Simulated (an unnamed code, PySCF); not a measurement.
C6H4N2 at 13 levels of theory: results, times and hardware

C6H4N2 (SMILES N#Cc1ccccn1) has 12 atoms, and is taken here as neutral and with spin multiplicity 1. A run at the CCSD(T)/def2-TZVPP level (304 basis functions) needed 9.1 s in the unnamed code, on one NVIDIA H100 GPU and 2 threads of an AMD EPYC 7R13 (Zen 3).

Neighbour distances: C–N 1.15 to 1.33 Å, C–C 1.38 to 1.44 Å, C–H 1.08 to 1.09 Å. Single points, computed with the unnamed code. Hardware for each run: one NVIDIA H100 GPU and 2 threads of an AMD EPYC 7R13 (Zen 3).

Method      Basis                       Energy (hartree)  Correlation energy (hartree)  HOMO–LUMO gap (eV)  Dipole (D)  Wall time  Notes
LDA         def2-TZVPP (304 functions)  −337.65438        –                             3.70                –           2.8 s
revPBE-D4   def2-TZVPP (304 functions)  −340.60066        –                             3.88                –           2.7 s
B97M-V      def2-TZVPP (304 functions)  −340.64811        –                             4.62                –           4.0 s
r²SCAN-D4   def2-TZVPP (304 functions)  −340.45871        –                             4.31                5.79        3.2 s      also forces
HSE06-D4    def2-TZVPP (304 functions)  −340.23626        –                             5.45                –           2.1 s
PBE0-D4     def2-TZVPP (304 functions)  −340.25486        –                             6.21                –           2.6 s
r²SCANh-D4  def2-TZVPP (304 functions)  −340.43895        –                             5.24                –           2.5 s
B2PLYP      def2-TZVPP (304 functions)  −340.37410        –                             –                   –           4.6 s      8 frozen orbitals
MP2         def2-QZVPP (576 functions)  −339.94537        −1.38599                      –                   –           6.0 s      8 frozen orbitals
RPA@PBE     def2-TZVPP (304 functions)  −340.48465        −2.00953                      –                   –           3.1 s      8 frozen orbitals
CCSD(T)     def2-TZVPP (304 functions)  −339.93005        −1.38418                      –                   –           9.1 s      8 frozen orbitals

No ratio to LDA/def2-TZVPP is drawn for the higher levels, because of different settings or a GPU on a shared host.

Neighbour distances: C–N 1.15 to 1.33 Å, C–C 1.38 to 1.44 Å, C–H 1.08 to 1.09 Å. NMR calculations, computed with PySCF 2.14.0 (with in-house routines). Settings: pcSseg-2 (344 functions); density fitting. Hardware for each run: 1 thread of an Arm Neoverse V2.

Method  Mean C shielding (ppm)  Mean H shielding (ppm)  HOMO–LUMO gap (eV)
KT3     52.8                    23.81                   4.13
B97-2   46.1                    23.56                   5.92

The CCSD(T)/def2-TZVPP run was launched with:
    dft run in.yaml --threads 2 --pin off --events-out ev --progress --plain --max-ram 22528MiB --backend cuda --devices 0, --max-vram 18GiB

Times are wall-clock times, each measured once on a host shared with other jobs, which makes it rough. Other jobs may have used the GPU too. The unnamed code was a development build of December 2026, and later builds may differ in speed. Unless noted, its times include a search for a lower state from other starts. The results hold for the settings shown, and need not be converged.
